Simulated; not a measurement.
# Timings for TaTe2: PBE and r²SCAN

The system is a crystal of composition TaTe2. A relaxation of cell and atoms at the r²SCAN level (6 atoms, 12×12×4 k mesh) needed 4.2 min, on 1 thread of an Intel Xeon Platinum 8488C (Sapphire Rapids). Every run below took under five minutes.

Starting cell: 6 atoms, space group P6_3/mmc, edges of 3.653, 3.653 and 15.104 Å, angles of 90°, 90° and 120°, 29.10 Å³ per atom. Relaxation of cell and atoms, computed with an electronic-structure code. Settings: plane waves to 500 eV with PAW; a 12×12×4 k mesh; no spin polarisation. r²SCAN took 4.2 min on 1 thread of an Intel Xeon Platinum 8488C (Sapphire Rapids). Result: relaxed volume 28.85 Å³/atom, no gap.

Starting cell: 6 atoms, space group P6_3/mmc, edges of 3.646, 3.646 and 15.722 Å, angles of 90°, 90° and 120°, 30.17 Å³ per atom. Relaxation of cell and atoms, run with an electronic-structure code. Settings: plane waves to 420 eV with PAW; a 12×12×4 k mesh; no spin polarisation. PBE took 3.0 min on 1 thread of an Intel Xeon Platinum 8375C (Ice Lake). Result: relaxed volume 29.22 Å³/atom, no gap.

The r²SCAN run was launched with `dft run input.yaml --threads 1 --pin off --max-ram 2560MiB --backend cpu --events-out ev --progress --plain --runs-dir out`.

Times are wall-clock times, each measured once on a shared host, where other jobs can slow it. The program was a development build of December 2026, and later builds may differ in speed. The results hold for the settings shown, and need not be converged.
